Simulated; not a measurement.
# Si2H5F3 at 12 levels of theory: results, times and hardware

Si2H5F3 has 10 atoms, and is taken here as neutral and with spin multiplicity 1. A run at the CCSD(T)/def2-TZVPP level (247 basis functions) finished in 21 s, on 8 threads of an Intel Xeon 6975P-C (Granite Rapids).

Neighbour distances: Si–Si 2.33 Å, Si–F 1.58 Å, Si–H 1.48 Å, H–H 0.75 Å. No bond of normal length joins Si2H3F3 and H2, which come within 2.74 Å. The geometry need not be a minimum. Single points, computed with an electronic-structure code. Each run used 8 threads of an Intel Xeon 6975P-C (Granite Rapids).

| Method | Basis | Energy (hartree) | Correlation energy (hartree) | HOMO–LUMO gap (eV) | Wall time | Notes |
| --- | --- | --- | --- | --- | --- | --- |
| BLYP-D4 | def2-TZVPP (247 functions) | −881.83220 | – | – | 0.60 s |  |
| PBE-D4 | def2-TZVPP (247 functions) | −881.26109 | – | – | 0.60 s |  |
| B97M-V | def2-TZVPP (247 functions) | −881.59635 | – | – | 1.9 s |  |
| r²SCAN-D4 | def2-TZVPP (247 functions) | −881.67918 | – | – | 1.0 s |  |
| HF | STO-3G (38 functions) | −868.25562 | – | – | 0.10 s |  |
| B3LYP-D4 | def2-TZVPP (247 functions) | −881.91379 | – | – | 0.80 s |  |
| PBE0-D4 | def2-TZVPP (247 functions) | −881.32096 | – | 9.08 | 0.90 s |  |
| ωB97M-V | def2-TZVPP (247 functions) | −881.72584 | – | – | 1.9 s |  |
| B2PLYP | def2-TZVPP (247 functions) | −881.45559 | – | – | 1.4 s | 13 frozen orbitals |
| MP2 | def2-QZVPP (461 functions) | −880.57994 | −1.11082 | – | 5.5 s | 13 frozen orbitals |
| RPA@PBE | def2-TZVPP (247 functions) | −880.98716 | −1.62642 | – | 1.4 s | 13 frozen orbitals |
| CCSD(T) | def2-TZVPP (247 functions) | −880.51726 | −1.08214 | – | 21 s | 13 frozen orbitals |

On like hardware and at like settings, B2PLYP/def2-TZVPP took about 0.74 times as long as B97M-V/def2-TZVPP, RPA@PBE/def2-TZVPP about 0.74 times and CCSD(T)/def2-TZVPP about 11 times. A ratio under one can come from fewer iterations or a quieter host. No ratio to B97M-V/def2-TZVPP is drawn for B3LYP-D4/def2-TZVPP, PBE0-D4/def2-TZVPP or MP2/def2-QZVPP, because of different settings or a very short run.

The CCSD(T)/def2-TZVPP run was launched with `dft run in.yaml --threads 8 --pin off --events-out ev --progress --plain --max-ram 19148MiB`.

Each time is the wall time of a single run on a shared host, where other jobs can slow it. The times of the program are those of a development build of December 2026. Unless noted, its times include a search for a lower state from other starts. Results belong to these settings; their convergence is not shown here.
